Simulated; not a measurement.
# The cost of calculations on GePH3F

GePH3F has 6 atoms, and is taken here with a charge of +1 and with spin multiplicity 1. A run at the r²SCAN-D4/def2-SVP level (79 basis functions) took 1.4 s, on 2 threads of an Arm Neoverse V2. Every run below took under ten seconds.

Neighbour distances: Ge–P 2.35 Å, Ge–F 2.14 Å, P–F 1.84 Å, P–H 1.42 Å. No bond of normal length joins GePHF, H and H, which come within 0.84 Å. Single points, run with an electronic-structure code. Each run used 2 threads of an Arm Neoverse V2.
- r²SCAN-D4 (def2-SVP, 79 functions; no search from other starts): 1.4 s; energy −2519.11910 hartree, HOMO–LUMO gap 2.17 eV
- HF (STO-3G, 35 functions): 0.16 s; energy −2488.13918 hartree

No ratio is drawn from the two times, since the runs differ in settings.

The r²SCAN-D4/def2-SVP run was launched with `dft run input.yaml --threads 2 --pin off --max-ram 4350MiB --events-out events.jsonl --progress --plain --runs-dir runs`.

Times are wall-clock times, each measured once on a host shared with other jobs, which makes it rough. The times of the program are those of a development build of December 2026. Unless noted, its times include a search for a lower state from other starts. The results hold for the settings shown, and need not be converged.
